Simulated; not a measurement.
# C6H7NOS: results and run times by method

C6H7NOS (SMILES C=Cc1csc(OC)n1) has 16 atoms, and is taken here as neutral and with spin multiplicity 1. A run at the CCSD(T)/def2-SVP level (165 basis functions) finished in 3.0 min, on 2 threads of an Intel Xeon at 2.5 GHz (Skylake/Cascade Lake).

Neighbour distances include: C–S 1.74 to 1.76 Å, C–O 1.33 to 1.43 Å, C–N 1.29 to 1.39 Å, C–C 1.34 to 1.46 Å. Single points, run with an electronic-structure code. Hardware for each run: 2 threads of an Intel Xeon at 2.5 GHz (Skylake/Cascade Lake).

| Method | Basis | Energy (hartree) | Correlation energy (hartree) | Wall time | Notes |
| --- | --- | --- | --- | --- | --- |
| MP2 | def2-TZVPP (388 functions) | −759.79948 | −1.56381 | 59 s | 13 frozen orbitals |
| CCSD(T) | def2-SVP (165 functions) | −759.06075 | −1.37577 | 3.0 min | 13 frozen orbitals |

No cost ratio is given, since the runs differ in settings.

Another geometry was used too. Neighbour distances include: C–S 1.73 to 1.76 Å, C–O 1.32 to 1.42 Å, C–N 1.28 to 1.37 Å, C–C 1.33 to 1.45 Å. Single point, computed with an electronic-structure code. Settings: def2-SVP (165 functions); no search from other starts. r²SCAN-D4 took 7.5 s on 2 threads of an Intel Xeon at 2.5 GHz (Skylake/Cascade Lake). Result: energy −760.36253 hartree, HOMO–LUMO gap 3.57 eV.

The CCSD(T)/def2-SVP run was launched with `dft run input.yaml --threads 2 --pin off --max-ram 5220MiB --events-out events.jsonl --progress --plain --runs-dir runs`.

Times are wall-clock times, each measured once on a host shared with other jobs, which makes it rough. The times of the program are those of a development build of December 2026. Unless noted, its times include a search for a lower state from other starts. The results hold for the settings shown, and need not be converged.
